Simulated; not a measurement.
BSiH2 at 13 levels of theory: results, times and hardware

BSiH2 has 4 atoms, and is taken here with a charge of +1 and with spin multiplicity 1. A run at the CCSDT(Q)/cc-pVTZ level (92 basis functions) finished in 12 s, on one NVIDIA H100 GPU and 2 threads of an AMD EPYC 7R13 (Zen 3). Every run below took under a minute.

Neighbour distances: B–Si 1.95 Å, Si–H 1.50 Å. Single points, run with an electronic-structure code.

Method    Basis                   Energy (hartree)  Correlation energy (hartree)  Wall time  Hardware                                            Notes
PBE       cc-pVTZ (92 functions)  −314.85565        –                             4.3 s      1 thread, AMD EPYC 7R13 (Zen 3)                     unrestricted
B97M-V    cc-pVTZ (92 functions)  −314.98670        –                             12 s       1 thread, AMD EPYC 7R13 (Zen 3)                     unrestricted
r²SCAN    cc-pVTZ (92 functions)  −315.00728        –                             10 s       1 thread, AMD EPYC 7R13 (Zen 3)                     unrestricted
HF        cc-pVTZ (92 functions)  −314.34978        –                             2.4 s      1 thread, AMD EPYC 7R13 (Zen 3)                     unrestricted
B3LYP     cc-pVTZ (92 functions)  −315.07645        –                             4.9 s      1 thread, AMD EPYC 7R13 (Zen 3)                     unrestricted
PBE0      cc-pVTZ (92 functions)  −314.88848        –                             6.0 s      1 thread, AMD EPYC 7R13 (Zen 3)                     unrestricted
ωB97M-V   cc-pVTZ (92 functions)  −315.00770        –                             14 s       1 thread, AMD EPYC 7R13 (Zen 3)                     unrestricted
B2PLYP    cc-pVTZ (92 functions)  −314.90034        –                             7.5 s      1 thread, AMD EPYC 7R13 (Zen 3)                     6 frozen orbitals; unrestricted
RPA@PBE   cc-pVTZ (92 functions)  −314.65892        −0.34278                      6.5 s      1 thread, AMD EPYC 7R13 (Zen 3)                     6 frozen orbitals; unrestricted
CCSD(T)   cc-pVTZ (92 functions)  −314.53057        −0.18078                      8.5 s      1 × NVIDIA H100 + 2 threads, AMD EPYC 7R13 (Zen 3)  6 frozen orbitals; unrestricted
CCSDT(Q)  cc-pVTZ (92 functions)  −314.53521        −0.23384                      12 s       1 × NVIDIA H100 + 2 threads, AMD EPYC 7R13 (Zen 3)  6 frozen orbitals
CCSDTQ    6-31G (26 functions)    −314.37335        −0.15051                      13 s       1 thread, AMD EPYC 7R13 (Zen 3)                     6 frozen orbitals
full CI   6-31G (26 functions)    −314.37336        –                             16 s       1 × NVIDIA H100 + 2 threads, AMD EPYC 7R13 (Zen 3)  6 frozen orbitals

No ratio to PBE/cc-pVTZ is drawn for the higher levels, because of different hardware or settings or searches for a lower state. ⟨S²⟩ of the unrestricted determinant reaches 0.95, against 0.00 for a pure spin state. The T1 diagnostic reaches 0.050, so coupled cluster is less dependable here than usual.

The CCSDT(Q)/cc-pVTZ run was launched with:
    dft run in.yaml --threads 2 --pin off --events-out ev --progress --plain --max-ram 24576MiB --backend cuda --devices 0, --max-vram 18GiB

Each time is the wall time of a single run on a shared host, where other jobs can slow it. Other jobs may have used the GPU too. The times of the program are those of a development build of December 2026. Unless noted, its times include a search for a lower state from other starts. The results hold for the settings shown, and need not be converged.
